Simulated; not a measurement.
# What HF and MP2 cost for CH5AgO

CH5AgO has 8 atoms, and is taken here with a charge of −1 and with spin multiplicity 2. A run at the MP2/def2-SVPD level (117 basis functions) finished in 6.3 s, on 1 thread of an Intel Xeon 6975P-C (Granite Rapids). Every run below took under ten seconds.

Neighbour distances: Ag–O 2.27 Å, Ag–C 2.06 Å, O–H 0.96 Å, C–H 1.09 Å. Single points, run with an electronic-structure code. Settings: def2-SVPD (117 functions); unrestricted; core potential. Each run used 1 thread of an Intel Xeon 6975P-C (Granite Rapids).

| Method | Energy (hartree) | Correlation energy (hartree) | Wall time | Notes |
| --- | --- | --- | --- | --- |
| HF | −261.58280 | – | 9.6 s |  |
| MP2 | −262.35525 | −0.77245 | 6.3 s | 2 frozen orbitals |

No cost ratio is given, because of searches for a lower state. The highest filled level lies above zero in at least one run, where the extra charge is then held only by the finite basis.

The MP2 run was launched with `dft run input.yaml --threads 1 --pin off --max-ram 2610MiB --events-out events.jsonl --progress --plain --runs-dir runs`.

Times are wall-clock times, each measured once on a shared host, where other jobs can slow it. The times of the program are those of a development build of December 2026. Unless noted, its times include a search for a lower state from other starts. Results belong to these settings; their convergence is not shown here.
